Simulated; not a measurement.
# GeSiH2F at 3 levels of theory: results, times and hardware

GeSiH2F (SMILES F[Si]=[GeH2]) has 5 atoms, and is taken here as neutral and with spin multiplicity 2. A run at the CCSD(T)/def2-SVP level (74 basis functions) needed 7.8 s, on 1 thread of an Intel Xeon 6975P-C (Granite Rapids). Every run below took under ten seconds.

Neighbour distances: Ge–Si 2.43 Å, Si–F 1.63 Å, Ge–H 1.56 Å. Single points, computed with an electronic-structure code. Settings: unrestricted. Each run used 1 thread of an Intel Xeon 6975P-C (Granite Rapids).

| Method | Basis | Energy (hartree) | Correlation energy (hartree) | Wall time | Notes |
| --- | --- | --- | --- | --- | --- |
| MP2 | def2-TZVPP (149 functions) | −2465.52502 | −0.57511 | 5.1 s | 15 frozen orbitals |
| CCSD(T) | def2-SVP (74 functions) | −2464.96086 | −0.51270 | 7.8 s | 15 frozen orbitals |

No ratio is drawn from the two times, since the runs differ in settings. ⟨S²⟩ of the unrestricted determinant reaches 1.04, against 0.75 for a pure spin state.

Another geometry was used too. Neighbour distances: Ge–Si 2.37 Å, Si–F 1.63 Å, Ge–H 1.59 to 1.62 Å. Single point, run with an electronic-structure code. Settings: def2-SVP (74 functions); unrestricted; no search from other starts. r²SCAN-D4 took 2.1 s on 1 thread of an Intel Xeon 6975P-C (Granite Rapids). Result: energy −2466.99978 hartree.

The CCSD(T)/def2-SVP run was launched with `dft run input.yaml --threads 1 --pin off --max-ram 2610MiB --events-out events.jsonl --progress --plain --runs-dir runs`.

Times are wall-clock times, each measured once on a host shared with other jobs, which makes it rough. The times of the program are those of a development build of December 2026. Unless noted, its times include a search for a lower state from other starts. The results hold for the settings shown, and need not be converged.
